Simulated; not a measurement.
# What HF and r²SCAN cost for C6H8Se

C6H8Se (SMILES C=CC1CC=C[Se]1) has 15 atoms, and is taken here as neutral and with spin multiplicity 1. A run at the r²SCAN-D4/def2-SVP level (156 basis functions) finished in 2.5 s, on 2 threads of an Intel Xeon 6975P-C (Granite Rapids).

Neighbour distances: C–Se 1.89 to 2.02 Å, C–C 1.32 to 1.53 Å, C–H 1.08 to 1.10 Å. Single points, computed with an electronic-structure code. Hardware for each run: 2 threads of an Intel Xeon 6975P-C (Granite Rapids).
- r²SCAN-D4 (def2-SVP, 156 functions; no search from other starts): 2.5 s; energy −2634.34716 hartree, HOMO–LUMO gap 3.72 eV
- HF (STO-3G, 56 functions): 0.42 s; energy −2602.58891 hartree

No cost ratio is given, since the runs differ in settings.

The r²SCAN-D4/def2-SVP run was launched with `dft run input.yaml --threads 2 --pin off --max-ram 5220MiB --events-out events.jsonl --progress --plain --runs-dir runs`.

Each time is the wall time of a single run on a host shared with other jobs, which makes it rough. The program was a development build of December 2026, and later builds may differ in speed. Unless noted, its times include a search for a lower state from other starts. Results belong to these settings; their convergence is not shown here.
